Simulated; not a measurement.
C3H8Se: results and run times by method

C3H8Se has 12 atoms, and is taken here with a charge of +1 and with spin multiplicity 2. A run at the RPA@HF/aug-cc-pVTZ level (381 basis functions) needed 37 s, on 4 threads of an Arm Neoverse V1. Every run below took under a minute.

Neighbour distances: C–Se 1.94 to 1.95 Å, C–C 1.51 Å, C–H 1.09 Å. Single point with forces, run with an electronic-structure code. Settings: def2-SVP (114 functions); unrestricted; scalar-relativistic. B2GP-PLYP (12 frozen orbitals) took 28 s on 4 threads of an Arm Neoverse V1. Result: energy −2541.26923 hartree.

Another geometry was used too. Neighbour distances: C–Se 1.81 to 2.07 Å, C–C 1.61 Å, C–H 0.87 to 1.23 Å. The geometry need not be a minimum. Single point, run with an electronic-structure code. Settings: aug-cc-pVTZ (381 functions); restricted open-shell. RPA@HF (12 frozen orbitals) took 37 s on 4 threads of an Arm Neoverse V1. Result: energy −2518.64879 hartree, correlation energy −0.92177 hartree.

The RPA@HF/aug-cc-pVTZ run was launched with:
    dft run in.yaml --threads 4 --pin off --events-out ev --progress --plain --max-ram 10444MiB

Times are wall-clock times, each measured once on a host shared with other jobs, which makes it rough. The times of the program are those of a development build of December 2026. Unless noted, its times include a search for a lower state from other starts. The results hold for the settings shown, and need not be converged.
